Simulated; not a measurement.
# The cost of calculations on C6H8O

C6H8O (SMILES C=C1CC1C(C)=O) has 15 atoms, and is taken here as neutral and with spin multiplicity 3, which need not be its ground state. A run at the PBE0/def2-SVPD level (207 basis functions) needed 14 s, on 2 threads of an Arm Neoverse V2.

Neighbour distances: C–O 1.21 Å, C–C 1.33 to 1.54 Å, C–H 1.09 to 1.10 Å. Single point, computed with an electronic-structure code. Settings: def2-SVPD (207 functions); unrestricted. PBE0 took 14 s on 2 threads of an Arm Neoverse V2. Result: energy −307.89925 hartree.

Another geometry was used too. Neighbour distances: C–O 1.21 Å, C–C 1.31 to 1.53 Å, C–H 1.08 to 1.09 Å. Single point, computed with an electronic-structure code. Settings: def2-SVP (138 functions); unrestricted; no search from other starts. r²SCAN-D4 took 6.3 s on 2 threads of an Arm Neoverse V2. Result: energy −308.06127 hartree.

The PBE0/def2-SVPD run was launched with `dft run input.yaml --threads 2 --pin off --max-ram 5220MiB --events-out events.jsonl --progress --plain --runs-dir runs`.

Each time is the wall time of a single run on a shared host, where other jobs can slow it. The times of the program are those of a development build of December 2026. Unless noted, its times include a search for a lower state from other starts. Results belong to these settings; their convergence is not shown here.
